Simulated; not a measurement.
# What r²SCAN and HSE06 cost for Ga48N47F

The system is a supercell of composition Ga48N47F with a charge of +2 per cell. A run at the HSE06 level (96 atoms, 1×1×1 shifted k mesh) needed 81 s, on one NVIDIA H100 GPU and 4 threads of an AMD EPYC 7R13 (Zen 3).

Cell: 96 atoms, edges of 9.548, 11.025 and 10.371 Å, angles of 90°, 11.37 Å³ per atom. Single points with forces, populations and analysis of states, run with an electronic-structure code. Settings: a 1×1×1 shifted k mesh; no spin polarisation; symmetry off. Each run used one NVIDIA H100 GPU and 4 threads of an AMD EPYC 7R13 (Zen 3).
- r²SCAN (plane waves to 500 eV with PAW; also fields on a grid): 9.9 s; gap 3.19 eV, largest force 0.058 eV/Å
- HSE06 (plane waves to 420 eV with PAW): 81 s; gap 4.03 eV, largest force 0.115 eV/Å

No ratio is drawn from the two times, since the runs differ in settings.

The HSE06 run was launched with `dft run in.yaml --threads 4 --pin off --max-ram 42750MiB --runs-dir r --events-out ev --progress --plain --backend cuda --devices 0, --max-vram 37GiB`.

Each time is the wall time of a single run on a host shared with other jobs, which makes it rough. Other jobs may have used the GPU too. The program was a development build of December 2026, and later builds may differ in speed. Gaps lie between the cell's highest filled and lowest empty level on the k mesh. Results belong to these settings; their convergence is not shown here.
